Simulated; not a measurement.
How long does CCSD(T) take for CH5AlClN?

CH5AlClN has 9 atoms, and is taken here as neutral and with spin multiplicity 1. A run at the CCSD(T)/def2-TZVPP level (216 basis functions) needed 41 s, on 4 threads of an Arm Neoverse V2. Every run below took under a minute.

Neighbour distances include: Al–Cl 2.11 Å, Al–N 1.76 Å, Al–C 1.94 Å, N–H 1.01 Å. The geometry need not be a minimum. Single points, run with an electronic-structure code. Each one ran with 4 threads of an Arm Neoverse V2.

Method     Basis                       Energy (hartree)  Correlation energy (hartree)  HOMO–LUMO gap (eV)  Wall time  Notes
LDA        def2-TZVPP (216 functions)  −795.30025        –                             –                   0.80 s
PBE-D4     def2-TZVPP (216 functions)  −798.23728        –                             –                   1.3 s
B97M-V     def2-TZVPP (216 functions)  −798.50240        –                             –                   6.0 s
r²SCAN-D4  def2-TZVPP (216 functions)  −798.57618        –                             –                   2.8 s
HF         STO-3G (33 functions)       −787.80690        –                             –                   0.10 s
B3LYP-D4   def2-TZVPP (216 functions)  −798.74030        –                             –                   1.6 s
PBE0-D4    def2-TZVPP (216 functions)  −798.31003        –                             7.59                1.8 s
ωB97M-V    def2-TZVPP (216 functions)  −798.60116        –                             –                   5.5 s
B2PLYP     def2-TZVPP (216 functions)  −798.35971        –                             –                   3.1 s      12 frozen orbitals
MP2        def2-QZVPP (404 functions)  −797.57634        −0.71205                      –                   10 s       12 frozen orbitals
RPA@PBE    def2-TZVPP (216 functions)  −797.89267        −1.09479                      –                   3.7 s      12 frozen orbitals
CCSD(T)    def2-TZVPP (216 functions)  −797.56761        −0.72816                      –                   41 s       12 frozen orbitals

On like hardware and at like settings, B2PLYP/def2-TZVPP took about 2.4 times as long as PBE-D4/def2-TZVPP, RPA@PBE/def2-TZVPP about 2.9 times and CCSD(T)/def2-TZVPP about 32 times. No ratio to PBE-D4/def2-TZVPP is drawn for MP2/def2-QZVPP, since the runs differ in settings.

The CCSD(T)/def2-TZVPP run was launched with:
    dft run in.yaml --threads 4 --pin off --events-out ev --progress --plain --max-ram 9574MiB

Each time is the wall time of a single run on a shared host, where other jobs can slow it. The times of the program are those of a development build of December 2026. Unless noted, its times include a search for a lower state from other starts. Results belong to these settings; their convergence is not shown here.
